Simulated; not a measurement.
# How long does HSE06 take for Li32BiCl31?

The system is a supercell of composition Li32BiCl31 with a charge of −1 per cell. A run at the HSE06 level (64 atoms, 1×1×1 shifted k mesh) finished in 21 s, on one NVIDIA GB200 GPU and 8 threads of an Arm Neoverse V2. Every run below took under a minute.

Cell: 64 atoms, edges of 10.133 Å, angles of 90°, 16.26 Å³ per atom. Single point with forces, populations and analysis of states, run with an electronic-structure code. Settings: plane waves to 420 eV with PAW; a 1×1×1 shifted k mesh; spin-polarised; symmetry off. HSE06 took 21 s on one NVIDIA GB200 GPU and 8 threads of an Arm Neoverse V2. Result: largest force 0.038 eV/Å.

At one k point in this cell, the results of HSE06 may be off.

Starting cell: 64 atoms, edges of 10.133 Å, angles of 90°, 16.26 Å³ per atom. Its atoms' positions may differ from those above. Relaxation of the atoms, computed with an electronic-structure code. Further output: populations. Settings: plane waves to 420 eV with PAW; a 1×1×1 shifted k mesh; spin-polarised; symmetry off. PBEsol took 8.8 s on one NVIDIA GB200 GPU and 8 threads of an Arm Neoverse V2. Result: gap 0.47 eV, net moment 1.00 μB.

The HSE06 run was launched with `dft run in.yaml --threads 8 --pin off --max-ram 118750MiB --runs-dir r --events-out ev --progress --plain --backend cuda --devices 0, --max-vram 170GiB`.

Each time is the wall time of a single run on a shared host, where other jobs can slow it. Other jobs may have used the GPU too. The times of the program are those of a development build of December 2026. With spin, its times can include a search for a lower state. Gaps lie between the cell's highest filled and lowest empty level on the k mesh. The results hold for the settings shown, and need not be converged.
